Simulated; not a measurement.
# The cost of calculations on PNHF

PNHF has 4 atoms, and is taken here with a charge of −1 and with spin multiplicity 2. A run at the r²SCAN-D4/def2-SVPD level (75 basis functions) finished in 1.3 s, on 1 thread of an AMD EPYC 9R45 (Zen 5). Every run below took under ten seconds.

Neighbour distances: P–N 1.59 Å, N–F 1.54 Å, P–H 1.43 Å. Single points, computed with an electronic-structure code. Settings: unrestricted. Each one ran with 1 thread of an AMD EPYC 9R45 (Zen 5).

| Method | Basis | Energy (hartree) | Wall time | Notes |
| --- | --- | --- | --- | --- |
| r²SCAN-D4 | def2-SVPD (75 functions) | −496.15495 | 1.3 s | no search from other starts |
| HF | STO-3G (20 functions) | −488.98168 | 0.12 s |  |

No ratio is drawn from the two times, since the runs differ in settings.

The r²SCAN-D4/def2-SVPD run was launched with `dft run input.yaml --threads 1 --pin off --max-ram 2610MiB --events-out events.jsonl --progress --plain --runs-dir runs`.

Each time is the wall time of a single run on a host shared with other jobs, which makes it rough. The program was a development build of December 2026, and later builds may differ in speed. Unless noted, its times include a search for a lower state from other starts. Results belong to these settings; their convergence is not shown here.
